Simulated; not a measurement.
# Timings for TaN3H5Cl: PBE0 and PBE-QIDH

TaN3H5Cl has 10 atoms, and is taken here with a charge of +1 and with spin multiplicity 2. A run at the PBE-QIDH/def2-TZVPP level (261 basis functions) needed 2.6 min, on 4 threads of an Intel Xeon Platinum 8488C (Sapphire Rapids). Every run below took under five minutes.

Neighbour distances: Ta–Cl 2.35 Å, Ta–N 1.76 to 1.98 Å, N–H 1.01 to 1.02 Å. Single point, run with an electronic-structure code. Settings: def2-TZVPD (245 functions); unrestricted; core potential. PBE0 took 26 s on 2 threads of an Intel Xeon 6975P-C (Granite Rapids). Result: energy −684.06558 hartree.

Another geometry was used too. Neighbour distances: Ta–Cl 2.34 Å, Ta–N 1.76 to 1.98 Å, N–H 1.01 Å. Single point with forces, computed with an electronic-structure code. Settings: def2-TZVPP (261 functions); unrestricted; core potential. PBE-QIDH (8 frozen orbitals) took 2.6 min on 4 threads of an Intel Xeon Platinum 8488C (Sapphire Rapids). Result: energy −683.85808 hartree.

The PBE-QIDH/def2-TZVPP run was launched with `dft run in.yaml --threads 4 --pin off --events-out ev --progress --plain --max-ram 10444MiB`.

Times are wall-clock times, each measured once on a shared host, where other jobs can slow it. The program was a development build of December 2026, and later builds may differ in speed. Unless noted, its times include a search for a lower state from other starts. Results belong to these settings; their convergence is not shown here.
